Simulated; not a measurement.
# NbN3H6O: results and run times by method

NbN3H6O has 11 atoms, and is taken here as neutral and with spin multiplicity 1. A run at the r²SCAN-D4/def2-SVP level (117 basis functions) needed 2.9 s, on 2 threads of an Arm Neoverse V1. Every run below took under ten seconds.

Neighbour distances: Nb–N 1.78 to 1.98 Å, O–H 0.97 Å, N–H 1.02 Å. No bond of normal length joins NbN3H4 and H2O, which come within 2.91 Å. Single points, run with an electronic-structure code. Hardware for each run: 2 threads of an Arm Neoverse V1.
- r²SCAN-D4 (def2-SVP, 117 functions; no search from other starts; core potential): 2.9 s; energy −299.82193 hartree, HOMO–LUMO gap 2.88 eV
- HF (STO-3G, 53 functions): 0.76 s; energy −3954.54272 hartree

No cost ratio is given, since the runs differ in settings.

The r²SCAN-D4/def2-SVP run was launched with `dft run input.yaml --threads 2 --pin off --max-ram 5220MiB --events-out events.jsonl --progress --plain --runs-dir runs`.

Times are wall-clock times, each measured once on a shared host, where other jobs can slow it. The times of the program are those of a development build of December 2026. Unless noted, its times include a search for a lower state from other starts. Results belong to these settings; their convergence is not shown here.
